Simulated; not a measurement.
# Be7O8 at 3 levels of theory: results, times and hardware

Be7O8 has 15 atoms, and is taken here with a charge of +1 and with spin multiplicity 2. A run at the PBE0-D4/def2-TZVP level (381 basis functions) took 80 s, on 4 threads of an Arm Neoverse V2. Every run below took under five minutes.

Neighbour distances: O–O 1.55 Å, Be–O 1.43 to 1.67 Å, Be–Be 2.22 to 2.36 Å. Single points, run with an electronic-structure code. Settings: def2-TZVP (381 functions); unrestricted; no search from other starts. Each run used 4 threads of an Arm Neoverse V2.

| Method | Energy (hartree) | Wall time | Notes |
| --- | --- | --- | --- |
| PBE-D4 | −704.96622 | 24 s | started from an earlier run |
| LC-ωPBE | −705.22352 | 64 s | started from an earlier run |
| PBE0-D4 | −704.95035 | 80 s |  |

No ratio to PBE-D4 is drawn for LC-ωPBE or PBE0-D4, because of different settings or a start from an earlier run.

The PBE0-D4 run was launched with `dft run in.yaml --threads 4 --pin off --events-out ev --progress --plain --max-ram 6963MiB`.

Times are wall-clock times, each measured once on a host shared with other jobs, which makes it rough. The program was a development build of December 2026, and later builds may differ in speed. The results hold for the settings shown, and need not be converged.
